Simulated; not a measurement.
# The cost of calculations on C4H4BClO

C4H4BClO (SMILES OC1=CBC(Cl)=C1) has 11 atoms, and is taken here as neutral and with spin multiplicity 1. A run at the r²SCAN-D4/def2-SVP level (122 basis functions) took 4.2 s, on 2 threads of an AMD EPYC 7R43 (Zen 3). Every run below took under ten seconds.

Neighbour distances include: C–Cl 1.71 Å, C–O 1.34 Å, C–C 1.33 to 1.49 Å, B–C 1.52 to 1.61 Å. Single points, computed with an electronic-structure code. Each one ran with 2 threads of an AMD EPYC 7R43 (Zen 3).
- r²SCAN-D4 (def2-SVP, 122 functions; no search from other starts): 4.2 s; energy −714.54326 hartree, HOMO–LUMO gap 1.82 eV
- HF (STO-3G, 43 functions): 0.45 s; energy −704.66801 hartree

No ratio is drawn from the two times, since the runs differ in settings.

The r²SCAN-D4/def2-SVP run was launched with `dft run input.yaml --threads 2 --pin off --max-ram 5220MiB --events-out events.jsonl --progress --plain --runs-dir runs`.

Each time is the wall time of a single run on a host shared with other jobs, which makes it rough. The program was a development build of December 2026, and later builds may differ in speed. Unless noted, its times include a search for a lower state from other starts. The results hold for the settings shown, and need not be converged.
